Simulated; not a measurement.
Timings for W23GaS47: PBE, HSE06 and more

The system is a supercell of composition W23GaS47 with a charge of −1 per cell. A run at the HSE06 level (71 atoms, 1×1×1 shifted k mesh) finished in 2.0 min, on one NVIDIA H100 GPU and 4 threads of an AMD EPYC 7R13 (Zen 3), building on an earlier run. Every run below took under five minutes.

Cell: 71 atoms, edges of 10.833, 10.833 and 12.165 Å, angles of 90°, 90° and 120°, 17.41 Å³ per atom. Single points with forces, run with an electronic-structure code. Settings: spin-polarised; total moment held. Each one ran with one NVIDIA H100 GPU and 4 threads of an AMD EPYC 7R13 (Zen 3).

Method  Basis                         k mesh         Gap (eV)  Largest force (eV/Å)  Net moment (μB)  Wall time  Notes
PBE     PAW (an earlier set), 420 eV  2×2×2 shifted  0.03      0.126                 2.00             33 s       started from an earlier run; also populations, field gradients and analysis of states
r²SCAN  PAW (an earlier set), 500 eV  2×2×2 shifted  0.21      0.309                 2.00             33 s
HSE06   PAW (an earlier set), 420 eV  1×1×1 shifted  –         0.535                 –                2.0 min    started from an earlier run; also populations, field gradients and analysis of states

No ratio to PBE is drawn for r²SCAN or HSE06, since the runs differ in settings. At one k point in this cell, the results of HSE06 may be off.

Times are wall-clock times, each measured once on a shared host, where other jobs can slow it. Other jobs may have used the GPU too. The times of the program are those of a development build of December 2026. With spin, its times can include a search for a lower state. Gaps lie between the cell's highest filled and lowest empty level on the k mesh. Results belong to these settings; their convergence is not shown here.
